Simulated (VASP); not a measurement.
# The cost of calculations on OF

The system is a crystal of composition OF. A run at the r²SCAN level (2 atoms, 14×14×14 k mesh) took 71 s in VASP, with 1 MPI rank on an Intel Xeon. Every run below took under ten minutes.

Cell: 2 atoms, space group Fm-3m, edges of 2.937 Å, angles of 60°, 8.96 Å³ per atom. Single point, computed with VASP 6.6.1. Settings: plane waves to 660 eV with PAW (F, O); a 14×14×14 k mesh; no spin polarisation. r²SCAN took 71 s with 1 MPI rank on an Intel Xeon. Result: no gap, pressure −0.5 GPa.

The time of r²SCAN includes a first step with PBE, which took 14 s.

Another cell: 2 atoms, space group Fm-3m, edges of 2.947 Å, angles of 60°, 9.05 Å³ per atom. Single point, run with VASP 6.6.1. Settings: plane waves to 600 eV with PAW (F, O); a 44×44×44 k mesh; no spin polarisation. PBE took 5.0 min with 1 MPI rank on an AMD EPYC (Zen 5). Result: no gap, pressure 4.0 GPa.

Each step of the r²SCAN run was launched with `mpirun -np 1 vasp_std > vasp.out`.

Each time is the wall time of a single run on a shared host, where other jobs can slow it. The results hold for the settings shown, and need not be converged.
